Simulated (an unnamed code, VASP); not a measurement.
# Timings for YC: r²SCAN and r²SCAN0

The system is a crystal of composition YC. A run at the r²SCAN0 level (4 atoms, 4×4×4 k mesh) needed 39 min in VASP, with 4 MPI ranks on an Intel Xeon Platinum 8375C (Ice Lake).

Cell: 4 atoms, space group Immm, edges of 4.962, 4.454 and 4.962 Å, angles of 63.3°, 107.2° and 116.7°, 21.74 Å³ per atom. Single point with forces and stress, computed with VASP 6.6.1. Settings: plane waves to 580 eV with PAW (C, Y_sv); a 4×4×4 k mesh; no spin polarisation. r²SCAN0 took 39 min with 4 MPI ranks on an Intel Xeon Platinum 8375C (Ice Lake). Result: no gap, pressure −20.4 GPa, largest force 1.703 eV/Å.

The forces show that the atoms are well away from equilibrium. The time of r²SCAN0 includes a first step with PBE, which took 24 s.

The cell is the same as above. Single point with forces and stress, run with the unnamed code. Settings: plane waves to 500 eV with PAW; a 5×5×5 k mesh; no spin polarisation. r²SCAN result: no gap, pressure −18.9 GPa, largest force 1.925 eV/Å.

The forces show that the atoms are well away from equilibrium.

Each step of the r²SCAN0 run was launched with `mpirun -np 4 vasp_std > vasp.out`.

Each time is the wall time of a single run on a shared host, where other jobs can slow it. Results belong to these settings; their convergence is not shown here.
